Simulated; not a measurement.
# Timings for C3H4B: HF and r²SCAN

C3H4B (SMILES [CH2]B=C=C) has 8 atoms, and is taken here as neutral and with spin multiplicity 2. A run at the r²SCAN-D4/def2-SVP level (76 basis functions) took 3.6 s, on 1 thread of an Intel Xeon Platinum 8175M (Skylake).

Neighbour distances: C–C 1.30 Å, B–C 1.40 to 1.42 Å, C–H 1.08 Å. Single points, computed with an electronic-structure code. Settings: unrestricted. Each one ran with 1 thread of an Intel Xeon Platinum 8175M (Skylake).
- r²SCAN-D4 (def2-SVP, 76 functions; no search from other starts): 3.6 s; energy −141.24894 hartree
- HF (STO-3G, 24 functions): 0.44 s; energy −138.75329 hartree

No ratio is drawn from the two times, since the runs differ in settings. ⟨S²⟩ of the unrestricted determinant reaches 1.45, against 0.75 for a pure spin state.

The r²SCAN-D4/def2-SVP run was launched with `dft run input.yaml --threads 1 --pin off --max-ram 2610MiB --events-out events.jsonl --progress --plain --runs-dir runs`.

Each time is the wall time of a single run on a host shared with other jobs, which makes it rough. The program was a development build of December 2026, and later builds may differ in speed. Unless noted, its times include a search for a lower state from other starts. The results hold for the settings shown, and need not be converged.
